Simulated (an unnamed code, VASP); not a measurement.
# How long does r²SCAN take for Au5Cu?

The system is a crystal of composition Au5Cu. A relaxation of cell and atoms at the r²SCAN level (6 atoms, 8×12×12 k mesh) needed 6.4 min in the unnamed code, on 1 thread of an Intel Xeon 6975P-C (Granite Rapids).

Starting cell: 6 atoms, space group P-62m, edges of 4.737, 4.905 and 4.905 Å, angles of 120°, 90° and 90°, 16.45 Å³ per atom. Relaxation of cell and atoms, run with the unnamed code. Settings: plane waves to 500 eV with PAW; an 8×12×12 k mesh; no spin polarisation. r²SCAN took 6.4 min on 1 thread of an Intel Xeon 6975P-C (Granite Rapids). Result: relaxed volume 16.70 Å³/atom, no gap.

Starting cell: 6 atoms, space group P-62m, edges of 4.677, 4.864 and 4.864 Å, angles of 120°, 90° and 90°, 15.97 Å³ per atom. Relaxation of cell and atoms, computed with VASP 6.6.1. Settings: plane waves to 600 eV with PAW (Au, Cu); an 8×12×12 k mesh; no spin polarisation; PBEsol. Result: relaxed volume 16.22 Å³/atom, no gap.

The r²SCAN run was launched with `dft run input.yaml --threads 1 --pin off --max-ram 2560MiB --backend cpu --events-out ev --progress --plain --runs-dir out`.

Times are wall-clock times, each measured once on a shared host, where other jobs can slow it. The unnamed code was a development build of December 2026, and later builds may differ in speed. The results hold for the settings shown, and need not be converged.
